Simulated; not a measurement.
# What PBEsol and r²SCAN cost for CaGa47N48

The system is a supercell of composition CaGa47N48 with a charge of −2 per cell. A run at the r²SCAN level (96 atoms, 1×1×1 shifted k mesh) finished in 28 s, on one NVIDIA H100 GPU and 11 threads of an AMD EPYC 7R13 (Zen 3). Every run below took under a minute.

Cell: 96 atoms, edges of 9.548, 11.025 and 10.371 Å, angles of 90°, 11.37 Å³ per atom. Single point with forces, populations and analysis of states, computed with an electronic-structure code. Settings: plane waves to 500 eV with PAW; a 1×1×1 shifted k mesh; spin-polarised; symmetry off. r²SCAN took 28 s on one NVIDIA H100 GPU and 11 threads of an AMD EPYC 7R13 (Zen 3). Result: gap 0.03 eV, largest force 0.126 eV/Å, net moment 0.62 μB.

Starting cell: 96 atoms, edges of 9.548, 11.025 and 10.371 Å, angles of 90°, 11.37 Å³ per atom. Its atoms' positions may differ from those above. Relaxation of the atoms, computed with an electronic-structure code. Further output: populations. Settings: plane waves to 420 eV with PAW; a 1×1×1 shifted k mesh; spin-polarised; symmetry off. PBEsol took 55 s on one NVIDIA H100 GPU and 11 threads of an AMD EPYC 7R13 (Zen 3). Result: no gap.

The r²SCAN run was launched with `dft run in.yaml --threads 11 --pin off --max-ram 161500MiB --runs-dir r --events-out ev --progress --plain --backend cuda --devices 0, --max-vram 75GiB`.

Each time is the wall time of a single run on a host shared with other jobs, which makes it rough. Other jobs may have used the GPU too. The times of the program are those of a development build of December 2026. With spin, its times can include a search for a lower state. Gaps lie between the cell's highest filled and lowest empty level on the k mesh. The 1×1×1 mesh is coarse, and a denser one would cost more. Some runs may not have reached the lowest state. The results hold for the settings shown, and need not be converged.
